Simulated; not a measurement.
# CH5FGe2: results and run times by method

CH5FGe2 (SMILES [CH3][GeH]([F])[GeH]) has 9 atoms, and is taken here as neutral and with spin multiplicity 3, which need not be its ground state. A run at the r²SCAN-D4/def2-SVP level (117 basis functions) finished in 8.4 s, on 2 threads of an Arm Neoverse N1. Every run below took under ten seconds.

Neighbour distances include: Ge–Ge 2.47 Å, Ge–F 1.82 Å, Ge–C 2.01 Å, Ge–H 1.56 to 1.60 Å. Single points, run with an electronic-structure code. Settings: unrestricted. Each one ran with 2 threads of an Arm Neoverse N1.

| Method | Basis | Energy (hartree) | Wall time | Notes |
| --- | --- | --- | --- | --- |
| r²SCAN-D4 | def2-SVP (117 functions) | −4294.22511 | 8.4 s | no search from other starts |
| HF | STO-3G (51 functions) | −4241.81340 | 0.99 s |  |

No cost ratio is given, since the runs differ in settings.

The r²SCAN-D4/def2-SVP run was launched with `dft run input.yaml --threads 2 --pin off --max-ram 4350MiB --events-out events.jsonl --progress --plain --runs-dir runs`.

Each time is the wall time of a single run on a host shared with other jobs, which makes it rough. The times of the program are those of a development build of December 2026. Unless noted, its times include a search for a lower state from other starts. Results belong to these settings; their convergence is not shown here.
